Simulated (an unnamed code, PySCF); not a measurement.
# How long does MP2 take for CH7ClSi2?

CH7ClSi2 (SMILES C[SiH]([SiH3])Cl) has 11 atoms, and is taken here as neutral and with spin multiplicity 1. A run at the MP2/def2-TZVPP level (255 basis functions) needed 5.4 s in the unnamed code, on 2 threads of an Arm Neoverse V1.

Neighbour distances include: Si–Cl 2.09 Å, Si–Si 2.34 Å, Si–C 1.87 Å, Si–H 1.49 to 1.50 Å. NMR calculations, computed with PySCF 2.14.0 (with in-house routines). Settings: pcSseg-2 (263 functions); density fitting. Each run used 1 thread of an Arm Neoverse V1.

| Method | Mean C shielding (ppm) | Mean H shielding (ppm) | HOMO–LUMO gap (eV) |
| --- | --- | --- | --- |
| KT2 | 179.2 | 28.57 | 5.67 |
| PBE | 176.6 | 28.55 | 5.69 |
| B3LYP | 176.8 | 28.86 | 7.34 |
| PBE0 | 182.1 | 28.68 | 7.71 |
| ωB97X-D | 182.8 | 28.83 | 11.27 |

Another geometry was used too. Neighbour distances include: Si–Cl 2.10 Å, Si–Si 2.35 Å, Si–C 1.88 Å, Si–H 1.49 Å. Single points, computed with the unnamed code. Each run used 2 threads of an Arm Neoverse V1.

| Method | Basis | Energy (hartree) | Correlation energy (hartree) | Wall time | Notes |
| --- | --- | --- | --- | --- | --- |
| MP2 | def2-TZVPP (255 functions) | −1080.03771 | −0.61959 | 5.4 s | 16 frozen orbitals |
| CCSD(T) | def2-SVP (103 functions) | −1079.56660 | −0.55858 | 4.8 s | 16 frozen orbitals |

No cost ratio is given, since the runs differ in settings.

Another geometry was used too. Neighbour distances include: Si–Cl 2.04 Å, Si–Si 2.32 Å, Si–C 1.90 Å, Si–H 1.46 to 1.47 Å. Single point, computed with the unnamed code. Settings: def2-SVP (103 functions); no search from other starts. r²SCAN-D4 took 2.0 s on 2 threads of an Arm Neoverse V1. Result: energy −1081.08596 hartree.

The MP2/def2-TZVPP run was launched with `dft run input.yaml --threads 2 --pin off --max-ram 4350MiB --events-out events.jsonl --progress --plain --runs-dir runs`.

Times are wall-clock times, each measured once on a shared host, where other jobs can slow it. The times of the unnamed code are those of a development build of December 2026. Unless noted, its times include a search for a lower state from other starts. The results hold for the settings shown, and need not be converged.
